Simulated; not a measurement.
# In2H4Cl2 at 2 levels of theory: results, times and hardware

In2H4Cl2 has 8 atoms, and is taken here as neutral and with spin multiplicity 1. A run at the r²SCAN-D4/def2-SVP level (108 basis functions) finished in 3.9 s, on 2 threads of an Arm Neoverse N1.

Neighbour distances: In–Cl 2.65 to 2.66 Å, Cl–H 1.29 Å. No bond of normal length joins its 5 pieces, which come within 0.80 Å. Single points, computed with an electronic-structure code. Each run used 2 threads of an Arm Neoverse N1.

| Method | Basis | Energy (hartree) | HOMO–LUMO gap (eV) | Wall time | Notes |
| --- | --- | --- | --- | --- | --- |
| r²SCAN-D4 | def2-SVP (108 functions) | −1302.90876 | 3.32 | 3.9 s | no search from other starts; core potential |
| HF | STO-3G (76 functions) | −12277.12316 | – | 2.0 s |  |

No ratio is drawn from the two times, since the runs differ in settings.

The r²SCAN-D4/def2-SVP run was launched with `dft run input.yaml --threads 2 --pin off --max-ram 5220MiB --events-out events.jsonl --progress --plain --runs-dir runs`.

Each time is the wall time of a single run on a shared host, where other jobs can slow it. The program was a development build of December 2026, and later builds may differ in speed. Unless noted, its times include a search for a lower state from other starts. The results hold for the settings shown, and need not be converged.
